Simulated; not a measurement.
# Timings for C2HFIn: HF and r²SCAN

C2HFIn has 5 atoms, and is taken here with a charge of +1 and with spin multiplicity 1. A run at the r²SCAN-D4/def2-SVP level (73 basis functions) needed 2.8 s, on 1 thread of an AMD EPYC (Zen 3). Every run below took under ten seconds.

Neighbour distances: C–F 1.32 Å, C–C 1.19 Å, C–H 1.05 Å. No bond of normal length joins C2HF and In, which come within 2.65 Å. Single points, run with an electronic-structure code. Hardware for each run: 1 thread of an AMD EPYC (Zen 3).

| Method | Basis | Energy (hartree) | HOMO–LUMO gap (eV) | Wall time | Notes |
| --- | --- | --- | --- | --- | --- |
| r²SCAN-D4 | def2-SVP (73 functions) | −366.28938 | 3.31 | 2.8 s | no search from other starts; core potential |
| HF | STO-3G (43 functions) | −5856.04431 | – | 1.0 s |  |

No cost ratio is given, since the runs differ in settings.

The r²SCAN-D4/def2-SVP run was launched with `dft run input.yaml --threads 1 --pin off --max-ram 2610MiB --events-out events.jsonl --progress --plain --runs-dir runs`.

Times are wall-clock times, each measured once on a host shared with other jobs, which makes it rough. The times of the program are those of a development build of December 2026. Unless noted, its times include a search for a lower state from other starts. Results belong to these settings; their convergence is not shown here.
